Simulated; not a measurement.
# The cost of calculations on AlSbPO

AlSbPO (SMILES [O][Al]1[P]=[Sb]1) has 4 atoms, and is taken here as neutral and with spin multiplicity 2. A run at the r²SCAN-D4/def2-SVP level (76 basis functions) took 4.5 s, on 1 thread of an Intel Xeon 6975P-C (Granite Rapids).

Neighbour distances: Sb–P 2.39 Å, Al–Sb 3.10 Å, Al–P 2.30 Å, Al–O 1.57 Å. Single points, run with an electronic-structure code. Settings: unrestricted. Hardware for each run: 1 thread of an Intel Xeon 6975P-C (Granite Rapids).
- r²SCAN-D4 (def2-SVP, 76 functions; no search from other starts; core potential): 4.5 s; energy −899.02009 hartree
- HF (STO-3G, 50 functions): 16 s; energy −6901.08172 hartree

No ratio is drawn from the two times, since the runs differ in settings. ⟨S²⟩ of the unrestricted determinant reaches 1.96, against 0.75 for a pure spin state.

The r²SCAN-D4/def2-SVP run was launched with `dft run input.yaml --threads 1 --pin off --max-ram 2610MiB --events-out events.jsonl --progress --plain --runs-dir runs`.

Times are wall-clock times, each measured once on a shared host, where other jobs can slow it. The times of the program are those of a development build of December 2026. Unless noted, its times include a search for a lower state from other starts. The results hold for the settings shown, and need not be converged.
